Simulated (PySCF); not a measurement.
# C2H2BeO at 5 levels of theory: results, times and hardware

C2H2BeO has 6 atoms, and is taken here with a charge of +2 and with spin multiplicity 1. A run at the PBE0-D3(BJ)/def2-TZVP level (124 basis functions) took 1.9 s in PySCF, on 1 thread of an Arm Neoverse V1. Every run below took under ten seconds.

Neighbour distances: C–O 1.11 Å, C–C 1.42 Å, Be–C 1.73 Å, C–H 1.12 Å. Single points, run with PySCF 2.14.0 (with in-house routines). Settings: def2-TZVP (124 functions); density fitting. Hardware for each run: 1 thread of an Arm Neoverse V1.

| Method | Energy (hartree) | HOMO–LUMO gap (eV) | Wall time |
| --- | --- | --- | --- |
| PBE-D3(BJ) | −166.38546 | 5.09 | 4.7 s |
| TPSS-D3(BJ) | −166.62826 | 5.35 | 8.6 s |
| HF | −165.66845 | 13.23 | 0.67 s |
| PBE0-D3(BJ) | −166.39155 | 7.35 | 1.9 s |
| ωB97X-D3(BJ) | −166.64917 | 11.72 | 2.6 s |

No ratio to PBE-D3(BJ) is drawn for TPSS-D3(BJ), PBE0-D3(BJ) or ωB97X-D3(BJ), because of different settings or a very short run.

Each time is the wall time of a single run on a shared host, where other jobs can slow it. Results belong to these settings; their convergence is not shown here.
